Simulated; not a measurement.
# Timings for C6H8O3Zr: B97M-V, RPA@HF and more

C6H8O3Zr has 18 atoms, and is taken here with a charge of +1 and with spin multiplicity 2. A run at the RPA@HF/def2-TZVPP level (447 basis functions) finished in 46 s, on one NVIDIA H100 GPU and 4 threads of an AMD EPYC 7R13 (Zen 3). Every run below took under five minutes.

Neighbour distances include: Zr–O 1.92 to 1.93 Å, Zr–C 2.24 Å, C–C 1.39 to 1.40 Å, O–H 0.95 Å. Single points, computed with an electronic-structure code. Each run used one NVIDIA H100 GPU and 4 threads of an AMD EPYC 7R13 (Zen 3).
- B97M-V (ANO-RCC-VTZP, 450 functions; restricted open-shell; scalar-relativistic; also forces): 2.6 min; energy −4057.00718 hartree
- RPA@HF (def2-TZVPP, 447 functions; 9 frozen orbitals; unrestricted; core potential): 46 s; energy −505.34123 hartree, correlation energy −2.22616 hartree

No cost ratio is given, since the runs differ in settings.

Another geometry was used too. Neighbour distances: Zr–O 2.40 to 2.41 Å, Zr–C 2.79 Å, C–C 1.73 to 1.75 Å, O–H 1.19 Å. No bond of normal length joins its 6 pieces, which come within 1.36 Å. The geometry need not be a minimum. Single point with forces, computed with an electronic-structure code. Settings: def2-SVPD (287 functions); unrestricted; no search from other starts; core potential. BHLYP-D4 took 9.0 s on one NVIDIA H100 GPU and 4 threads of an AMD EPYC 7R13 (Zen 3). Result: energy −504.52534 hartree.

⟨S²⟩ of the unrestricted determinant reaches 1.03, against 0.75 for a pure spin state.

The RPA@HF/def2-TZVPP run was launched with `dft run in.yaml --threads 4 --pin off --events-out ev --progress --plain --max-ram 46080MiB --backend cuda --devices 0, --max-vram 37GiB`.

Times are wall-clock times, each measured once on a shared host, where other jobs can slow it. Other jobs may have used the GPU too. The times of the program are those of a development build of December 2026. Unless noted, its times include a search for a lower state from other starts. Results belong to these settings; their convergence is not shown here.
